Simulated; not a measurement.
# CH5AlF2Si at 2 levels of theory: results, times and hardware

CH5AlF2Si has 10 atoms, and is taken here with a charge of +1 and with spin multiplicity 2. A run at the LC-ωPBE/def2-TZVPD level (248 basis functions) finished in 23 s, on 4 threads of an Arm Neoverse V2.

Neighbour distances include: Si–F 1.60 Å, Al–F 1.96 Å, Si–C 1.85 Å, Al–C 1.96 Å. Single points, computed with an electronic-structure code. Settings: unrestricted. Hardware for each run: 4 threads of an Arm Neoverse V2.

| Method | Basis | Energy (hartree) | Wall time | Notes |
| --- | --- | --- | --- | --- |
| CAM-B3LYP | 6-31++G** (128 functions) | −773.39930 | 12 s | density fitting; scalar-relativistic; also forces |
| LC-ωPBE | def2-TZVPD (248 functions) | −772.18098 | 23 s |  |

No cost ratio is given, since the runs differ in settings.

The LC-ωPBE/def2-TZVPD run was launched with `dft run in.yaml --threads 4 --pin off --events-out ev --progress --plain --max-ram 10444MiB`.

Times are wall-clock times, each measured once on a shared host, where other jobs can slow it. The program was a development build of December 2026, and later builds may differ in speed. Unless noted, its times include a search for a lower state from other starts. The results hold for the settings shown, and need not be converged.
